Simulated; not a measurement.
# The cost of calculations on C3H9MoO4

C3H9MoO4 has 17 atoms, and is taken here as neutral and with spin multiplicity 2. A run at the RPA@PBE/def2-TZVP level (311 basis functions) finished in 30 s, on 4 threads of an Arm Neoverse V1, building on an earlier run.

Neighbour distances: Mo–O 1.70 to 1.90 Å, C–O 1.41 Å, C–H 1.11 to 1.12 Å. Single points, computed with an electronic-structure code. Settings: def2-TZVP (311 functions); unrestricted; no search from other starts; core potential; started from an earlier run. Hardware for each run: 4 threads of an Arm Neoverse V1.

| Method | Energy (hartree) | Correlation energy (hartree) | Dipole (D) | Wall time | Notes |
| --- | --- | --- | --- | --- | --- |
| PBE-D4 | −488.70806 | – | 1.26 | 10 s | also forces |
| r²SCAN-D4 | −488.95652 | – | – | 20 s |  |
| HSE06-D4 | −488.62327 | – | – | 20 s |  |
| PBE0-D4 | −488.64471 | – | – | 20 s |  |
| PBE-QIDH | −488.47125 | – | – | 31 s | 7 frozen orbitals |
| MP2 | −487.98354 | −1.93998 | – | 24 s | 7 frozen orbitals |
| RPA@PBE | −488.84040 | −2.93915 | – | 30 s | 7 frozen orbitals |

No ratio to PBE-D4 is drawn for the higher levels, since the runs differ in settings.

The RPA@PBE run was launched with `dft run in.yaml --threads 4 --pin off --events-out ev --progress --plain --max-ram 6963MiB`.

Times are wall-clock times, each measured once on a shared host, where other jobs can slow it. The program was a development build of December 2026, and later builds may differ in speed. Results belong to these settings; their convergence is not shown here.
